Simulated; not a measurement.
# How long does PBE0 take for NH3S2O?

NH3S2O (SMILES NSSO) has 7 atoms, and is taken here as neutral and with spin multiplicity 3, which need not be its ground state. A run at the PBE0/def2-TZVPD level (196 basis functions) finished in 17 s, on 2 threads of an Intel Xeon 6975P-C (Granite Rapids). Every run below took under a minute.

Neighbour distances include: S–S 2.02 Å, S–O 1.69 Å, N–S 1.72 Å, O–H 0.97 Å. Single point, run with an electronic-structure code. Settings: def2-TZVPD (196 functions); unrestricted. PBE0 took 17 s on 2 threads of an Intel Xeon 6975P-C (Granite Rapids). Result: energy −927.66647 hartree.

Another geometry was used too. Neighbour distances include: S–S 2.00 Å, S–O 1.66 Å, N–S 1.72 Å, O–H 0.96 Å. Single point, run with an electronic-structure code. Settings: def2-SVP (79 functions); unrestricted; no search from other starts. r²SCAN-D4 took 2.2 s on 2 threads of an Intel Xeon 6975P-C (Granite Rapids). Result: energy −927.48930 hartree.

The PBE0/def2-TZVPD run was launched with `dft run input.yaml --threads 2 --pin off --max-ram 4350MiB --events-out events.jsonl --progress --plain --runs-dir runs`.

Times are wall-clock times, each measured once on a shared host, where other jobs can slow it. The program was a development build of December 2026, and later builds may differ in speed. Unless noted, its times include a search for a lower state from other starts. Results belong to these settings; their convergence is not shown here.
